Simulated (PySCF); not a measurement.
# How long does PBE0 take for C5H9NO?

C5H9NO (SMILES CC1CCNC1=O) has 16 atoms, and is taken here as neutral and with spin multiplicity 1. An NMR calculation at the PBE0/pcSseg-1 level (164 basis functions) needed 20 s in PySCF, on 1 thread of an Arm Neoverse V1.

Neighbour distances include: C–O 1.21 Å, C–N 1.35 to 1.44 Å, C–C 1.52 to 1.53 Å, N–H 1.01 Å. NMR calculations with field gradients, computed with PySCF 2.14.0 (with in-house routines). Settings: density fitting. Each one ran with 1 thread of an Arm Neoverse V1.

| Method | Basis | Mean C shielding (ppm) | Mean H shielding (ppm) | HOMO–LUMO gap (eV) | Wall time | Notes |
| --- | --- | --- | --- | --- | --- | --- |
| OLYP | Sadlej pVTZ (249 functions) | 130.2 | 29.51 | 4.67 | 44 s | continuum solvent, benzene; also a triplet excitation |
| PBE0 | pcSseg-1 (164 functions) | 124.8 | 29.44 | 7.95 | 20 s |  |

No cost ratio is given, since the runs differ in settings.

Times are wall-clock times, each measured once on a host shared with other jobs, which makes it rough. The results hold for the settings shown, and need not be converged.
